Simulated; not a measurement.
What r²SCAN and CCSD(T) cost for C7H4OS

C7H4OS (SMILES C#Cc1ccsc1C=O) has 13 atoms, and is taken here as neutral and with spin multiplicity 1. A run at the CCSD(T)/def2-SVP level (150 basis functions) finished in 90 s, on 2 threads of an Arm Neoverse V1. Every run below took under five minutes.

Neighbour distances: C–S 1.72 to 1.74 Å, C–O 1.21 Å, C–C 1.21 to 1.47 Å, C–H 1.07 to 1.12 Å. Single points, run with an electronic-structure code. Each run used 2 threads of an Arm Neoverse V1.

Method   Basis                       Energy (hartree)  Correlation energy (hartree)  Wall time  Notes
MP2      def2-TZVPP (346 functions)  −741.32581        −1.48288                      30 s       13 frozen orbitals
CCSD(T)  def2-SVP (150 functions)    −740.61625        −1.30142                      90 s       13 frozen orbitals

No ratio is drawn from the two times, since the runs differ in settings.

Another geometry was used too. Neighbour distances: C–S 1.71 to 1.74 Å, C–O 1.21 Å, C–C 1.20 to 1.44 Å, C–H 1.05 to 1.11 Å. Single point, run with an electronic-structure code. Settings: def2-SVP (150 functions); no search from other starts. r²SCAN-D4 took 4.5 s on 2 threads of an Arm Neoverse V1. Result: energy −741.88095 hartree, HOMO–LUMO gap 3.04 eV.

The CCSD(T)/def2-SVP run was launched with:
    dft run input.yaml --threads 2 --pin off --max-ram 5220MiB --events-out events.jsonl --progress --plain --runs-dir runs

Each time is the wall time of a single run on a host shared with other jobs, which makes it rough. The times of the program are those of a development build of December 2026. Unless noted, its times include a search for a lower state from other starts. The results hold for the settings shown, and need not be converged.
